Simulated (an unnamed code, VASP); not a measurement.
# The cost of calculations on Sr33O31

The system is a supercell of composition Sr33O31. A run at the HSE06 level (64 atoms, 1×1×1 shifted k mesh) took 51 s in the unnamed code, on one NVIDIA GB300 GPU and 8 threads of an Arm Neoverse V2.

Cell: 64 atoms, edges of 10.245 Å, angles of 90°, 16.80 Å³ per atom. Single point with forces, populations and analysis of states, run with the unnamed code. Settings: plane waves to 420 eV with PAW; a 1×1×1 shifted k mesh; spin-polarised; symmetry off. HSE06 took 51 s on one NVIDIA GB300 GPU and 8 threads of an Arm Neoverse V2. Result: gap 1.09 eV, largest force 0.134 eV/Å, net moment 2.00 μB.

Cell: 64 atoms, edges of 10.245 Å, angles of 90°, 16.80 Å³ per atom. Its atoms' positions may differ from those above. Single point with forces, stress and fields on a grid, computed with VASP 6.6.1. Settings: plane waves to 520 eV with PAW (O, Sr_sv); a 1×1×1 shifted k mesh; no spin polarisation; symmetry off; PBEsol. Result: gap 0.18 eV, pressure 1.8 GPa, largest force 0.177 eV/Å.

The HSE06 run was launched with `dft run in.yaml --threads 8 --pin off --max-ram 118750MiB --runs-dir r --events-out ev --progress --plain --backend cuda --devices 0,`.

Each time is the wall time of a single run on a shared host, where other jobs can slow it. Other jobs may have used the GPU too. The unnamed code was a development build of December 2026, and later builds may differ in speed. With spin, its times can include a search for a lower state. Gaps lie between the cell's highest filled and lowest empty level on the k mesh. The results hold for the settings shown, and need not be converged.
